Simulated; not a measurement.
# C3H6: results and run times by method

C3H6 (SMILES [CH2-][CH]C) has 9 atoms, and is taken here with a charge of −1 and with spin multiplicity 2. A run at the CCSD(T)/def2-SVPD level (108 basis functions) finished in 25 s, on 2 threads of an Arm Neoverse V1. Every run below took under a minute.

Neighbour distances: C–C 1.42 to 1.50 Å, C–H 1.10 to 1.13 Å. Single points, computed with an electronic-structure code. Settings: unrestricted. Hardware for each run: 2 threads of an Arm Neoverse V1.
- PBE0 (def2-TZVPD, 165 functions; also forces): 6.3 s; energy −117.73096 hartree
- MP2 (def2-TZVPPD, 213 functions; 3 frozen orbitals): 17 s; energy −117.55576 hartree, correlation energy −0.53751 hartree
- CCSD(T) (def2-SVPD, 108 functions; 3 frozen orbitals): 25 s; energy −117.40530 hartree, correlation energy −0.51557 hartree

No ratio to PBE0/def2-TZVPD is drawn for MP2/def2-TZVPPD or CCSD(T)/def2-SVPD, since the runs differ in settings. The highest filled level lies above zero in at least one run, where the extra charge is then held only by the finite basis.

Another geometry was used too. Neighbour distances: C–C 1.44 to 1.50 Å, C–H 1.09 to 1.13 Å. Single point, computed with an electronic-structure code. Settings: def2-SVPD (108 functions); unrestricted; no search from other starts. r²SCAN-D4 took 2.5 s on 2 threads of an Arm Neoverse V1. Result: energy −117.67094 hartree.

The CCSD(T)/def2-SVPD run was launched with `dft run input.yaml --threads 2 --pin off --max-ram 4350MiB --events-out events.jsonl --progress --plain --runs-dir runs`.

Times are wall-clock times, each measured once on a shared host, where other jobs can slow it. The program was a development build of December 2026, and later builds may differ in speed. Unless noted, its times include a search for a lower state from other starts. The results hold for the settings shown, and need not be converged.
